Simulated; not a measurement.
# C4H8Sn: results and run times by method

C4H8Sn has 13 atoms, and is taken here as neutral and with spin multiplicity 1. A run at the r²SCAN-D4/def2-SVP level (122 basis functions) finished in 1.3 s, on 2 threads of an Intel Xeon 6975P-C (Granite Rapids). Every run below took under ten seconds.

Neighbour distances: Sn–C 2.68 Å, C–C 1.33 to 1.44 Å, Sn–H 1.79 Å, C–H 1.08 Å. Single points, computed with an electronic-structure code. Each run used 2 threads of an Intel Xeon 6975P-C (Granite Rapids).

| Method | Basis | Energy (hartree) | HOMO–LUMO gap (eV) | Wall time | Notes |
| --- | --- | --- | --- | --- | --- |
| r²SCAN-D4 | def2-SVP (122 functions) | −371.32090 | 2.66 | 1.3 s | no search from other starts; core potential |
| HF | STO-3G (55 functions) | −6117.40898 | – | 0.36 s |  |

No ratio is drawn from the two times, since the runs differ in settings.

The r²SCAN-D4/def2-SVP run was launched with `dft run input.yaml --threads 2 --pin off --max-ram 5220MiB --events-out events.jsonl --progress --plain --runs-dir runs`.

Each time is the wall time of a single run on a host shared with other jobs, which makes it rough. The program was a development build of December 2026, and later builds may differ in speed. Unless noted, its times include a search for a lower state from other starts. Results belong to these settings; their convergence is not shown here.
